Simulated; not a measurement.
# How long does CCSD(T) take for C7H7FS?

C7H7FS (SMILES Fc1cc2c(s1)CCC2) has 16 atoms, and is taken here as neutral and with spin multiplicity 1. A run at the CCSD(T)/def2-SVP level (165 basis functions) needed 64 s, on 4 threads of an Arm Neoverse V2. Every run below took under five minutes.

Neighbour distances: C–S 1.74 to 1.76 Å, C–F 1.33 Å, C–C 1.38 to 1.56 Å, C–H 1.10 to 1.11 Å. Single points, run with an electronic-structure code. Each one ran with 4 threads of an Arm Neoverse V2.
- MP2 (def2-TZVPP, 388 functions; 13 frozen orbitals): 14 s; energy −767.78689 hartree, correlation energy −1.55392 hartree
- CCSD(T) (def2-SVP, 165 functions; 13 frozen orbitals): 64 s; energy −767.03394 hartree, correlation energy −1.35892 hartree

No cost ratio is given, since the runs differ in settings.

Another geometry was used too. Neighbour distances: C–S 1.72 to 1.74 Å, C–F 1.34 Å, C–C 1.36 to 1.55 Å, C–H 1.07 to 1.09 Å. Single point, run with an electronic-structure code. Settings: def2-SVP (165 functions); no search from other starts. r²SCAN-D4 took 2.6 s on 4 threads of an Arm Neoverse V2. Result: energy −768.34588 hartree.

The CCSD(T)/def2-SVP run was launched with `dft run input.yaml --threads 4 --pin off --max-ram 7830MiB --events-out events.jsonl --progress --plain --runs-dir runs`.

Each time is the wall time of a single run on a shared host, where other jobs can slow it. The program was a development build of December 2026, and later builds may differ in speed. Unless noted, its times include a search for a lower state from other starts. Results belong to these settings; their convergence is not shown here.
